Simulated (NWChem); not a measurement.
# C2HClF2Ti at 3 levels of theory: results, times and hardware

C2HClF2Ti (SMILES C#[C][Ti]([F])([F])[Cl]) has 7 atoms, and is taken here as neutral and with spin multiplicity 1. A run at the B3LYP/6-31G* level (120 basis functions) needed 50 s in NWChem, on 1 thread of an Intel Xeon 6975P-C (Granite Rapids). Every run below took under a minute.

Neighbour distances include: Ti–Cl 2.17 Å, Ti–F 1.74 Å, Ti–C 2.00 Å, C–C 1.21 Å. Single points with forces, computed with NWChem 7.3.0. Each one ran with 1 thread of an Intel Xeon 6975P-C (Granite Rapids).

| Method | Basis | Energy (hartree) | HOMO–LUMO gap (eV) | Dipole (D) | Wall time | Notes |
| --- | --- | --- | --- | --- | --- | --- |
| HF | def2-SVP (110 functions) | −1582.74407 | – | – | 40 s |  |
| B3LYP | 6-31G* (120 functions) | −1586.27193 | 4.84 | 1.91 | 50 s | Cartesian functions |
| PBE0 | def2-SVP (110 functions) | −1585.20101 | 5.26 | 1.77 | 32 s |  |

No ratio to HF/def2-SVP is drawn for B3LYP/6-31G* or PBE0/def2-SVP, since the runs differ in settings.

The B3LYP/6-31G* run was launched with `nwchem c2hclf2ti.nw > c2hclf2ti.out`.

Times are wall-clock times, each measured once on a shared host, where other jobs can slow it. Results belong to these settings; their convergence is not shown here.
